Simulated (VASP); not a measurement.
# Li3Pt9B3: results and run times by method

The system is a disordered cell of composition Li3Pt9B3. A run at the r²SCAN level (15 atoms, 3×3×4 k mesh) needed 47 min in VASP, with 1 MPI rank on an Intel Xeon.

Cell: 15 atoms, edges of 5.700, 6.646 and 6.543 Å, angles of 76.8°, 101.6° and 93°, 15.76 Å³ per atom. Single point with forces, stress and fields on a grid, run with VASP 6.6.1. Settings: plane waves to 520 eV with PAW (B, Li_sv, Pt); a 3×3×3 k mesh; no spin polarisation. PBE took 3.6 min with 1 MPI rank on an AMD EPYC 9R45 (Zen 5). Result: no gap, largest force 3.166 eV/Å.

The forces show that the atoms are well away from equilibrium.

Another structure of this composition: 15 atoms, edges of 6.092, 6.856 and 5.705 Å, angles of 86.6°, 74.6° and 87°, 15.28 Å³ per atom. Single point with forces and stress, run with VASP 6.6.1. Settings: plane waves to 720 eV with PAW (B, Li_sv, Pt); a 3×3×4 k mesh; no spin polarisation. r²SCAN took 47 min with 1 MPI rank on an Intel Xeon. Result: no gap, pressure −8.9 GPa, largest force 2.622 eV/Å.

The forces show that the atoms are well away from equilibrium. The time of r²SCAN includes a first step with PBE, which took 13 min.

Each step of the r²SCAN run was launched with `mpirun -np 1 vasp_std > vasp.out`.

Times are wall-clock times, each measured once on a host shared with other jobs, which makes it rough. Results belong to these settings; their convergence is not shown here.
